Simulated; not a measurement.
# CH6LiNSi at 6 levels of theory: results, times and hardware

CH6LiNSi has 10 atoms, and is taken here as neutral and with spin multiplicity 1. A run at the CCSD(T)/def2-TZVPP level (207 basis functions) took 71 s, on 2 threads of an Arm Neoverse V1.

Neighbour distances include: Si–C 1.80 Å, Li–Si 2.53 Å, C–N 1.49 Å, Li–N 1.92 Å. Single points, run with an electronic-structure code. Settings: def2-TZVPP (207 functions). Each one ran with 2 threads of an Arm Neoverse V1.
- PBE-D4: 2.5 s; energy −393.21011 hartree
- r²SCAN-D4: 5.0 s; energy −393.41669 hartree
- B3LYP-D4: 3.1 s; energy −393.55225 hartree
- PBE0-D4: 3.4 s; energy −393.25323 hartree, HOMO–LUMO gap 3.99 eV
- ωB97M-V: 13 s; energy −393.42373 hartree
- CCSD(T) (7 frozen orbitals): 71 s; energy −392.84376 hartree, correlation energy −0.63602 hartree

On like hardware and at like settings, r²SCAN-D4 took about 2.0 times as long as PBE-D4, ωB97M-V about 5.0 times and CCSD(T) about 28 times.

The CCSD(T) run was launched with `dft run in.yaml --threads 2 --pin off --events-out ev --progress --plain --max-ram 4352MiB`.

Times are wall-clock times, each measured once on a host shared with other jobs, which makes it rough. The program was a development build of December 2026, and later builds may differ in speed. Unless noted, its times include a search for a lower state from other starts. The results hold for the settings shown, and need not be converged.
